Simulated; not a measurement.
# What PBE and r²SCAN cost for PtI2

The system is a crystal of composition PtI2. A relaxation of cell and atoms at the r²SCAN+rVV10 level (3 atoms, 6×6×6 k mesh) needed 88 s, on 2 threads of an Arm Neoverse V1. Every run below took under five minutes.

Starting cell: 3 atoms, space group R-3m, edges of 6.436 Å, angles of 36.4°, 27.98 Å³ per atom. Relaxation of cell and atoms, computed with an electronic-structure code. Settings: plane waves to 500 eV with PAW; a 6×6×6 k mesh; no spin polarisation. r²SCAN+rVV10 took 88 s on 2 threads of an Arm Neoverse V1. Result: relaxed volume 28.89 Å³/atom, no gap.

Starting cell: 3 atoms, space group R-3m, edges of 6.986 Å, angles of 36°, 35.18 Å³ per atom. Relaxation of cell and atoms, run with an electronic-structure code. Settings: plane waves to 420 eV with PAW; a 6×6×6 k mesh; no spin polarisation. PBE took 45 s on 1 thread of an Arm Neoverse V1. Result: relaxed volume 30.79 Å³/atom, no gap.

The r²SCAN+rVV10 run was launched with `dft run input.yaml --threads 2 --pin off --max-ram 2211MiB --backend cpu --events-out ev --progress --plain --runs-dir out`.

Times are wall-clock times, each measured once on a shared host, where other jobs can slow it. The times of the program are those of a development build of December 2026. Results belong to these settings; their convergence is not shown here.
